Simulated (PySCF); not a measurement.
# How long does PBE0 take for C10H13N?

C10H13N (SMILES CN1CCCc2ccccc21) has 24 atoms, and is taken here as neutral and with spin multiplicity 1. An NMR calculation at the PBE0/pcSseg-1 level (252 basis functions) needed 77 s in PySCF, on 2 threads of an AMD EPYC.

Neighbour distances: C–N 1.39 to 1.44 Å, C–C 1.39 to 1.52 Å, C–H 1.09 to 1.11 Å. NMR calculations, run with PySCF 2.14.0 (with in-house routines). Settings: pcSseg-1 (252 functions); density fitting. Each run used 2 threads of an AMD EPYC.

| Method | Mean C shielding (ppm) | Mean H shielding (ppm) | HOMO–LUMO gap (eV) | Wall time | Notes |
| --- | --- | --- | --- | --- | --- |
| PBE0 | 92.3 | 27.38 | 5.45 | 77 s | also field gradients |
| ωB97X-D | 91.6 | 27.51 | 8.88 | 89 s |  |

No ratio is drawn from the two times, since the runs differ in settings.

Times are wall-clock times, each measured once on a shared host, where other jobs can slow it. The results hold for the settings shown, and need not be converged.
